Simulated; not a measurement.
# The cost of calculations on C5H5In

C5H5In has 11 atoms, and is taken here as neutral and with spin multiplicity 1. A geometry optimisation at the B3LYP-D4/def2-TZVPP level (275 basis functions) finished in 2.0 min, on 4 threads of an Intel Xeon at 2.5 GHz (Skylake/Cascade Lake). Every run below took under five minutes.

Neighbour distances at the start: In–C 2.72 Å, C–C 1.43 Å, C–H 1.10 Å. Geometry optimisations, computed with an electronic-structure code. Settings: core potential.
- PBE-D4 (def2-SVP, 121 functions): 8.2 s on 4 threads of an Arm Neoverse V2; energy −383.31558 hartree, dipole 1.36 D
- r²SCAN-D4 (def2-TZVPP, 275 functions): 85 s on 4 threads of an Intel Xeon at 2.5 GHz (Skylake/Cascade Lake); energy −383.72697 hartree, dipole 0.81 D
- HF (def2-SVP, 121 functions): 10 s on 4 threads of an Arm Neoverse V2; energy −381.32600 hartree, dipole 1.16 D
- B3LYP-D4 (def2-TZVPP, 275 functions): 2.0 min on 4 threads of an Intel Xeon at 2.5 GHz (Skylake/Cascade Lake); energy −383.85751 hartree, dipole 1.80 D
- PBE0-D4 (def2-TZVPP, 275 functions): 22 s on 4 threads of an AMD EPYC 9R45 (Zen 5); energy −383.54395 hartree, dipole 1.03 D

No ratio to PBE-D4/def2-SVP is drawn for r²SCAN-D4/def2-TZVPP, B3LYP-D4/def2-TZVPP or PBE0-D4/def2-TZVPP, since the runs differ in hardware and settings.

The B3LYP-D4/def2-TZVPP run was launched with `dft run input.yaml --threads 4 --pin off --max-ram 10240MiB --backend cpu --events-out ev --progress --plain --runs-dir out`.

Times are wall-clock times, each measured once on a host shared with other jobs, which makes it rough. The times of the program are those of a development build of December 2026. Unless noted, its times include a search for a lower state from other starts. The results hold for the settings shown, and need not be converged.
